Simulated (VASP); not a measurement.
# What PBE and r²SCAN cost for MgAsI6

The system is a crystal of composition MgAsI6. A run at the r²SCAN level (8 atoms, 3×3×3 k mesh) took 5.0 min in VASP, with 1 MPI rank on an Intel Xeon (Emerald Rapids). Every run below took under ten minutes.

Cell: 8 atoms, space group R-3, edges of 7.255, 7.255 and 7.771 Å, angles of 117.8°, 117.8° and 60°, 37.30 Å³ per atom. Single points with forces and stress, run with VASP 6.6.1. Settings: a 3×3×3 k mesh; no spin polarisation. Each run used 1 MPI rank on an Intel Xeon (Emerald Rapids).
- PBE (plane waves to 600 eV with PAW (As, I, Mg)): 64 s; no gap, pressure 3.1 GPa, largest force 1.408 eV/Å
- r²SCAN (plane waves to 660 eV with PAW (As, I, Mg); also fields on a grid): 5.0 min; no gap, pressure 2.4 GPa, largest force 1.392 eV/Å

No cost ratio is given, since the runs differ in settings. The forces show that the atoms are well away from equilibrium. The time of r²SCAN includes a first step with PBE, which took 84 s.

Each step of the r²SCAN run was launched with `mpirun -np 1 vasp_std > vasp.out`.

Each time is the wall time of a single run on a host shared with other jobs, which makes it rough. The results hold for the settings shown, and need not be converged.
